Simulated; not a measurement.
# What PBE0 and CCSD(T) cost for LiSiOICl

LiSiOICl has 5 atoms, and is taken here with a charge of +1 and with spin multiplicity 1. A run at the CCSD(T)/def2-SVP level (85 basis functions) finished in 6.3 s, on 1 thread of an Intel Xeon Platinum 8488C (Sapphire Rapids). Every run below took under a minute.

Neighbour distances: I–Cl 2.39 Å, Si–O 1.54 Å, Li–Cl 2.36 Å, Li–O 1.78 Å. Single points, computed with an electronic-structure code. Settings: core potential. Each run used 1 thread of an Intel Xeon Platinum 8488C (Sapphire Rapids).
- PBE0 (def2-TZVPD, 205 functions; also forces): 11 s; energy −1129.70061 hartree, HOMO–LUMO gap 3.90 eV
- MP2 (def2-TZVPP, 184 functions; 15 frozen orbitals): 6.0 s; energy −1128.38597 hartree, correlation energy −1.03787 hartree
- CCSD(T) (def2-SVP, 85 functions; 15 frozen orbitals): 6.3 s; energy −1127.53583 hartree, correlation energy −0.56045 hartree

No ratio to PBE0/def2-TZVPD is drawn for MP2/def2-TZVPP or CCSD(T)/def2-SVP, since the runs differ in settings.

The CCSD(T)/def2-SVP run was launched with `dft run input.yaml --threads 1 --pin off --max-ram 2610MiB --events-out events.jsonl --progress --plain --runs-dir runs`.

Times are wall-clock times, each measured once on a host shared with other jobs, which makes it rough. The times of the program are those of a development build of December 2026. Unless noted, its times include a search for a lower state from other starts. Results belong to these settings; their convergence is not shown here.
